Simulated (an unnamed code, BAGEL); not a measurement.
# Timings for CH4AlNO: HF and BHLYP

CH4AlNO (SMILES N[C](=O)[AlH2]) has 8 atoms, and is taken here as neutral and with spin multiplicity 3, which need not be its ground state. A run at the BHLYP-D4/aug-cc-pVDZ level (132 basis functions) took 14 s in the unnamed code, on 2 threads of an AMD EPYC 7B13 (Zen 3). Every run below took under a minute.

Neighbour distances include: Al–C 2.01 Å, C–O 1.22 Å, C–N 1.36 Å, Al–H 1.58 to 1.59 Å. Single point, run with the unnamed code. Settings: aug-cc-pVDZ (132 functions); unrestricted. BHLYP-D4 took 14 s on 2 threads of an AMD EPYC 7B13 (Zen 3). Result: energy −412.73427 hartree.

Neighbour distances include: Al–C 2.01 Å, C–O 1.22 Å, C–N 1.36 Å, Al–H 1.58 to 1.59 Å. Single point, computed with BAGEL 1.2.2. Settings: cc-pVDZ (80 functions); unrestricted; density fitting with qzvpp-jkfit. HF took 2.9 s on 1 thread of an Arm Neoverse V1. Result: energy −411.33484 hartree, dipole 4.64 D.

The BHLYP-D4/aug-cc-pVDZ run was launched with `dft run in.yaml --threads 2 --pin off --events-out ev --progress --plain --max-ram 4352MiB`.

Each time is the wall time of a single run on a host shared with other jobs, which makes it rough. The times of the unnamed code are those of a development build of December 2026. Unless noted, its times include a search for a lower state from other starts. Results belong to these settings; their convergence is not shown here.
